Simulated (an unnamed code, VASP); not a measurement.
Lu3AlAs4: results and run times by method

The system is a crystal of composition Lu3AlAs4. A run at the r²SCAN level (8 atoms, 8×8×8 k mesh) needed 84 min in VASP, with 1 MPI rank on an Intel Xeon.

Starting cell: 8 atoms, space group I4/mmm, edges of 6.504 Å, angles of 131.6°, 131.6° and 70.9°, 18.85 Å³ per atom. Relaxation of cell and atoms, run with the unnamed code. Settings: plane waves to 420 eV with PAW; a 4×4×4 k mesh; no spin polarisation; PBE. Result: relaxed volume 22.31 Å³/atom, no gap.

Another cell: 8 atoms, space group I4/mmm, edges of 6.894 Å, angles of 131.6°, 131.6° and 70.9°, 22.42 Å³ per atom. Single point with forces and stress, computed with VASP 6.6.1. Settings: plane waves to 660 eV with PAW (Al, As, Lu); an 8×8×8 k mesh; no spin polarisation. r²SCAN took 84 min with 1 MPI rank on an Intel Xeon. Result: no gap, pressure −0.9 GPa, largest force 0.028 eV/Å.

The time of r²SCAN includes a first step with PBE, which took 32 min.

Each step of the r²SCAN run was launched with:
    mpirun -np 1 vasp_std > vasp.out

Each time is the wall time of a single run on a shared host, where other jobs can slow it. The results hold for the settings shown, and need not be converged.
